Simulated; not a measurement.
# What r²SCAN and CCSD(T) cost for C6H5F2N

C6H5F2N (SMILES FC(F)c1ccncc1) has 14 atoms, and is taken here as neutral and with spin multiplicity 1. A run at the CCSD(T)/def2-SVP level (151 basis functions) needed 54 s, on 4 threads of an Arm Neoverse V1. Every run below took under a minute.

Neighbour distances: C–F 1.35 Å, C–N 1.33 Å, C–C 1.39 to 1.50 Å, C–H 1.09 to 1.11 Å. Single points, run with an electronic-structure code. Hardware for each run: 4 threads of an Arm Neoverse V1.

| Method | Basis | Energy (hartree) | Correlation energy (hartree) | Wall time | Notes |
| --- | --- | --- | --- | --- | --- |
| MP2 | def2-TZVPP (349 functions) | −485.26342 | −1.62999 | 13 s | 9 frozen orbitals |
| CCSD(T) | def2-SVP (151 functions) | −484.45615 | −1.38719 | 54 s | 9 frozen orbitals |

No ratio is drawn from the two times, since the runs differ in settings.

Another geometry was used too. Neighbour distances: C–F 1.35 Å, C–N 1.32 Å, C–C 1.39 to 1.51 Å, C–H 1.08 to 1.10 Å. Single point, computed with an electronic-structure code. Settings: def2-SVP (151 functions); no search from other starts. r²SCAN-D4 took 2.4 s on 4 threads of an Arm Neoverse V1. Result: energy −485.46579 hartree.

The CCSD(T)/def2-SVP run was launched with `dft run input.yaml --threads 4 --pin off --max-ram 7830MiB --events-out events.jsonl --progress --plain --runs-dir runs`.

Each time is the wall time of a single run on a shared host, where other jobs can slow it. The program was a development build of December 2026, and later builds may differ in speed. Unless noted, its times include a search for a lower state from other starts. The results hold for the settings shown, and need not be converged.
